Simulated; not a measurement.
# AlSiH2F2 at 2 levels of theory: results, times and hardware

AlSiH2F2 (SMILES [F][Al]([F])[SiH2-]) has 6 atoms, and is taken here with a charge of −1 and with spin multiplicity 3, which need not be its ground state. A run at the PBE0/def2-TZVPD level (184 basis functions) took 3.9 s, on 2 threads of an Intel Xeon 6975P-C (Granite Rapids).

Neighbour distances: Al–Si 2.43 Å, Al–F 1.75 Å, Si–H 1.55 Å. Single point, run with an electronic-structure code. Settings: def2-TZVPD (184 functions); unrestricted. PBE0 took 3.9 s on 2 threads of an Intel Xeon 6975P-C (Granite Rapids). Result: energy −732.58634 hartree.

Another geometry was used too. Neighbour distances: Al–Si 2.35 Å, Al–F 1.73 Å, Si–H 1.53 Å. Single point, computed with an electronic-structure code. Settings: def2-SVPD (110 functions); unrestricted; no search from other starts. r²SCAN-D4 took 1.8 s on 2 threads of an Intel Xeon 6975P-C (Granite Rapids). Result: energy −732.45591 hartree.

The highest filled level lies above zero in at least one run, where the extra charge is then held only by the finite basis.

The PBE0/def2-TZVPD run was launched with `dft run input.yaml --threads 2 --pin off --max-ram 4350MiB --events-out events.jsonl --progress --plain --runs-dir runs`.

Each time is the wall time of a single run on a host shared with other jobs, which makes it rough. The program was a development build of December 2026, and later builds may differ in speed. Unless noted, its times include a search for a lower state from other starts. The results hold for the settings shown, and need not be converged.
